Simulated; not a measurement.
# ReGe2S4 at 2 levels of theory: results, times and hardware

The system is a crystal of composition ReGe2S4. A run at the r²SCAN level (7 atoms, 8×6×6 k mesh) needed 7.1 min, on 1 thread of an Intel Xeon 6975P-C (Granite Rapids).

Cell: 7 atoms, space group Amm2, edges of 3.586, 6.520 and 6.520 Å, angles of 103.2°, 90° and 90°, 21.20 Å³ per atom. Single points with forces, stress and populations, run with an electronic-structure code. Settings: spin-polarised. Each one ran with 1 thread of an Intel Xeon 6975P-C (Granite Rapids).

| Method | Basis | k mesh | Gap (eV) | Pressure (GPa) | Largest force (eV/Å) | Net moment (μB) | Wall time | Notes |
| --- | --- | --- | --- | --- | --- | --- | --- | --- |
| PBE | PAW, 420 eV | 6×4×4 | none | 0.0 | 0.042 | 1.46 | 25 s |  |
| r²SCAN | PAW, 500 eV | 8×6×6 | none | −0.8 | 0.234 | 1.95 | 7.1 min | also bands on a path, DOS, Bader charges and fields on a grid |

No cost ratio is given, since the runs differ in settings.

The r²SCAN run was launched with `dft run input.yaml --threads 1 --pin off --max-ram 2560MiB --backend cpu --events-out ev --progress --plain --runs-dir out`.

Times are wall-clock times, each measured once on a host shared with other jobs, which makes it rough. The program was a development build of December 2026, and later builds may differ in speed. With spin, its times can include a search for a lower state. Some runs may not have reached the lowest state. Results belong to these settings; their convergence is not shown here.
